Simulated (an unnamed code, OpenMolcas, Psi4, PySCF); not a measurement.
CBF2N: results and run times by method

CBF2N (SMILES N#CB(F)F) has 5 atoms, and is taken here as neutral and with spin multiplicity 1.

Neighbour distances: B–F 1.31 Å, C–N 1.16 Å, B–C 1.55 Å. Single points, run with the unnamed code. Settings: def2-SVP (70 functions). Hardware for each run: 1 thread of an Arm Neoverse V2.

Method   Energy (hartree)  Correlation energy (hartree)  Wall time  Notes
PBE      −316.92319        –                             0.99 s
SVWN5    −314.93941        –                             0.58 s
r²SCAN   −317.10196        –                             2.5 s
HF       −315.75081        –                             0.40 s
B3LYP    −317.26070        –                             1.2 s
PBE0-D4  −316.92585        –                             1.2 s
ωB97M-V  −317.17906        –                             4.5 s
B2PLYP   −317.00461        –                             2.3 s      5 frozen orbitals
MP2      −316.47090        −0.72010                      0.54 s     5 frozen orbitals
RPA@PBE  −316.76348        −1.05557                      1.8 s      5 frozen orbitals
CCSD(T)  −316.50090        −0.75009                      3.6 s      5 frozen orbitals

At the same numerical settings on the same kind of machine, ωB97M-V took about 1.8 times as long as r²SCAN, B2PLYP about 0.90 times and RPA@PBE about 0.72 times. A ratio under one can come from fewer iterations or a quieter host. No ratio to r²SCAN is drawn for MP2 or CCSD(T), because of different settings or a very short run. MP2 gives 96 % of the correlation energy of CCSD(T).

Another geometry was used too. Neighbour distances: B–F 1.31 Å, C–N 1.15 Å, B–C 1.54 Å. Single points, computed with Psi4 1.11. Settings: 6-311+G** (110 functions). Hardware for each run: 1 thread of an AMD EPYC 7R43 (Zen 3).

Method      Energy (hartree)  Correlation energy (hartree)  HOMO–LUMO gap (eV)  Dipole (D)  Notes
PBE         −317.25662        –                             5.93                1.83        also forces
r²SCAN      −317.44185        –                             6.48                1.82        also forces
HF          −316.08930        –                             15.16               1.75
ωB97M-V     −317.51918        –                             12.93               1.82
DSD-PBEP86  −317.06405        –                             –                   –           5 frozen orbitals; density fitting for correlation
MP2         −316.87137        −0.78207                      –                   –           5 frozen orbitals
MP3         −316.85858        −0.76928                      –                   –           5 frozen orbitals
CCSD        −316.87387        −0.78457                      –                   –           5 frozen orbitals

MP2 gives 100 % of the correlation energy of CCSD.

The geometry is the same as just above. Single points, computed with PySCF 2.14.0.

Method   Basis                      Energy (hartree)  Correlation energy (hartree)  HOMO–LUMO gap (eV)  Dipole (D)  Hardware                         Notes
PBE      6-311+G** (110 functions)  −317.25662        –                             5.93                1.83        1 thread, Arm Neoverse V1
r²SCAN   6-311+G** (110 functions)  −317.44186        –                             6.48                1.82        1 thread, Arm Neoverse V1
B3LYP    6-311+G** (110 functions)  −317.59830        –                             7.83                1.78        1 thread, Arm Neoverse V1
B2PLYP   6-311+G** (110 functions)  −317.36136        –                             –                   –           1 thread, Arm Neoverse V1        5 frozen orbitals
MP2      6-311G** (90 functions)    −316.86037        −0.77616                      –                   –           1 thread, Intel Xeon at 2.7 GHz  5 frozen orbitals; also forces
CCSD(T)  6-311+G** (110 functions)  −316.90214        −0.81284                      –                   –           1 thread, Arm Neoverse V1        5 frozen orbitals

The geometry is the same as just above. Single points, run with OpenMolcas 26.06. Settings: 6-311+G** (110 functions). Each run used 1 thread of an Arm Neoverse V1.

Method   Energy (hartree)  Correlation energy (hartree)  HOMO–LUMO gap (eV)  Dipole (D)  Notes
PBE      −317.25662        –                             5.93                1.83        also forces
r²SCAN   −317.44185        –                             6.48                1.82        also forces
HF       −316.08930        –                             15.16               1.75        also forces
PBE0     −317.25488        –                             8.36                1.78        also forces
B2PLYP   −317.36136        –                             –                   –           5 frozen orbitals
MP2      −316.87137        −0.78207                      –                   –           5 frozen orbitals
CCSD(T)  −316.90214        −0.81284                      –                   –           5 frozen orbitals; Cholesky decomposition

The CCSD(T)/6-311+G** (PySCF) run was launched with:
    OMP_NUM_THREADS=1 python job.py

Each time is the wall time of a single run on a host shared with other jobs, which makes it rough. The times of the unnamed code are those of a development build of December 2026. Unless noted, its times include a search for a lower state from other starts. The results hold for the settings shown, and need not be converged.
